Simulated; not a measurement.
# Timings for C7H6N2: PBE, PBE0 and more

C7H6N2 (SMILES C1=CCC2=NC=NC2=C1) has 15 atoms, and is taken here as neutral and with spin multiplicity 1. A geometry optimisation at the PBE0-D4/def2-TZVP level (315 basis functions) finished in 68 s, on 4 threads of an Arm Neoverse V2. Every run below took under five minutes.

Neighbour distances at the start: C–N 1.32 to 1.41 Å, C–C 1.37 to 1.50 Å, C–H 1.10 to 1.12 Å. Geometry optimisations, computed with an electronic-structure code. Hardware for each run: 4 threads of an Arm Neoverse V2.

| Method | Basis | Energy (hartree) | Dipole (D) | Wall time |
| --- | --- | --- | --- | --- |
| PBE-D4 | def2-SVP (156 functions) | −379.09563 | 4.00 | 9.4 s |
| HF | 6-31G* (147 functions) | −377.42732 | 3.79 | 13 s |
| PBE0-D4 | def2-TZVP (315 functions) | −379.52135 | 4.04 | 68 s |

No ratio to PBE-D4/def2-SVP is drawn for PBE0-D4/def2-TZVP, since the runs differ in settings.

The PBE0-D4/def2-TZVP run was launched with `dft run input.yaml --threads 4 --pin off --max-ram 10240MiB --backend cpu --events-out ev --progress --plain --runs-dir out`.

Times are wall-clock times, each measured once on a host shared with other jobs, which makes it rough. The program was a development build of December 2026, and later builds may differ in speed. Unless noted, its times include a search for a lower state from other starts. The results hold for the settings shown, and need not be converged.
